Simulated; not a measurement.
# CH2GeOSn: results and run times by method

CH2GeOSn (SMILES [CH2]1[Ge]2=[Sn]1[O]2) has 6 atoms, and is taken here as neutral and with spin multiplicity 1. A run at the CCSD(T)/def2-SVP level (96 basis functions) finished in 21 s, on 1 thread of an Arm Neoverse V1.

Neighbour distances include: Sn–Ge 2.96 Å, Sn–O 2.06 Å, Sn–C 2.23 Å, Ge–O 1.81 Å. Single points, computed with an electronic-structure code. Settings: core potential. Hardware for each run: 1 thread of an Arm Neoverse V1.

| Method | Basis | Energy (hartree) | Correlation energy (hartree) | HOMO–LUMO gap (eV) | Dipole (D) | Wall time | Notes |
| --- | --- | --- | --- | --- | --- | --- | --- |
| PBE0 | def2-TZVPD (205 functions) | −2405.51995 | – | 3.30 | 2.49 | 17 s | also forces |
| MP2 | def2-TZVPP (188 functions) | −2403.61679 | −0.95125 | – | – | 12 s | 15 frozen orbitals |
| CCSD(T) | def2-SVP (96 functions) | −2402.91992 | −0.67107 | – | – | 21 s | 15 frozen orbitals |

No ratio to PBE0/def2-TZVPD is drawn for MP2/def2-TZVPP or CCSD(T)/def2-SVP, since the runs differ in settings.

Another geometry was used too. Neighbour distances include: Sn–Ge 3.06 Å, Sn–O 2.12 Å, Sn–C 2.24 Å, Ge–O 1.78 Å. Single point, computed with an electronic-structure code. Settings: def2-SVP (96 functions); no search from other starts; core potential. r²SCAN-D4 took 3.6 s on 1 thread of an Arm Neoverse V1. Result: energy −2405.50456 hartree.

The CCSD(T)/def2-SVP run was launched with `dft run input.yaml --threads 1 --pin off --max-ram 2610MiB --events-out events.jsonl --progress --plain --runs-dir runs`.

Times are wall-clock times, each measured once on a shared host, where other jobs can slow it. The program was a development build of December 2026, and later builds may differ in speed. Unless noted, its times include a search for a lower state from other starts. Results belong to these settings; their convergence is not shown here.
